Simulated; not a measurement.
# C3Ge at 6 levels of theory: results, times and hardware

C3Ge has 4 atoms, and is taken here as neutral and with spin multiplicity 1. A run at the CCSD(T)/def2-TZVPP level (141 basis functions) needed 6.0 s, on 4 threads of an Arm Neoverse V1, building on an earlier run. Every run below took under ten seconds.

Neighbour distances: Ge–C 2.01 to 2.18 Å, C–C 1.35 Å. Single points, computed with an electronic-structure code. Settings: no search from other starts; started from an earlier run. Each one ran with 4 threads of an Arm Neoverse V1.

| Method | Basis | Energy (hartree) | Correlation energy (hartree) | HOMO–LUMO gap (eV) | Dipole (D) | Wall time | Notes |
| --- | --- | --- | --- | --- | --- | --- | --- |
| PBE-D4 | def2-TZVP (141 functions) | −2190.67244 | – | 0.88 | 2.83 | 1.2 s | also forces |
| r²SCAN-D4 | def2-TZVP (141 functions) | −2191.04247 | – | 1.31 | – | 2.0 s |  |
| CAM-B3LYP-D4 | def2-TZVP (141 functions) | −2191.17365 | – | 5.58 | – | 1.8 s |  |
| LC-ωPBE | def2-TZVP (141 functions) | −2190.72070 | – | 7.93 | – | 1.4 s |  |
| PBE0-D4 | def2-TZVP (141 functions) | −2190.71883 | – | 3.08 | – | 1.4 s |  |
| CCSD(T) | def2-TZVPP (141 functions) | −2189.47122 | −0.68593 | – | – | 6.0 s | 12 frozen orbitals |

No ratio to PBE-D4/def2-TZVP is drawn for the higher levels, since the runs differ in settings.

The CCSD(T)/def2-TZVPP run was launched with `dft run in.yaml --threads 4 --pin off --events-out ev --progress --plain --max-ram 3916MiB`.

Times are wall-clock times, each measured once on a shared host, where other jobs can slow it. The program was a development build of December 2026, and later builds may differ in speed. The results hold for the settings shown, and need not be converged.
